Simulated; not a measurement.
# C10H24F2N6Zr: results and run times by method

C10H24F2N6Zr has 43 atoms, and is taken here as neutral and with spin multiplicity 1. A run at the RPA@PBE/def2-SVP level (403 basis functions) finished in 18 s, on one NVIDIA H100 GPU and 2 threads of an AMD EPYC 7R13 (Zen 3), building on an earlier run. Every run below took under a minute.

Neighbour distances include: Zr–F 1.95 Å, Zr–N 2.25 to 2.26 Å, Zr–C 2.71 Å, C–N 1.35 to 1.45 Å. Single points, run with an electronic-structure code. Settings: no search from other starts; core potential; started from an earlier run. Each one ran with one NVIDIA H100 GPU and 2 threads of an AMD EPYC 7R13 (Zen 3).

| Method | Basis | Energy (hartree) | Correlation energy (hartree) | HOMO–LUMO gap (eV) | Dipole (D) | Wall time | Notes |
| --- | --- | --- | --- | --- | --- | --- | --- |
| PBE-D4 | def2-TZVP (742 functions) | −970.33680 | – | 3.58 | 7.10 | 12 s | density fitting; also forces |
| r²SCAN-D4 | def2-TZVP (742 functions) | −970.93124 | – | 3.99 | – | 10 s | density fitting |
| HF | def2-TZVP (742 functions) | −965.34189 | – | 11.57 | – | 9.0 s | density fitting |
| PBE0-D4 | def2-TZVP (742 functions) | −970.36350 | – | 5.68 | – | 10 s | density fitting |
| r²SCANh-D4 | def2-TZVP (742 functions) | −970.86584 | – | 4.77 | – | 10 s | density fitting |
| MP2 | def2-SVP (403 functions) | −967.35833 | −3.04447 | – | – | 9.5 s | 18 frozen orbitals |
| RPA@PBE | def2-SVP (403 functions) | −968.91059 | −4.80403 | – | – | 18 s | 18 frozen orbitals |

No ratio to PBE-D4/def2-TZVP is drawn for the higher levels, since the runs differ in settings.

The RPA@PBE/def2-SVP run was launched with `dft run in.yaml --threads 2 --pin off --events-out ev --progress --plain --max-ram 32768MiB --backend cuda --devices 0, --max-vram 18GiB`.

Times are wall-clock times, each measured once on a shared host, where other jobs can slow it. Other jobs may have used the GPU too. The program was a development build of December 2026, and later builds may differ in speed. Results belong to these settings; their convergence is not shown here.
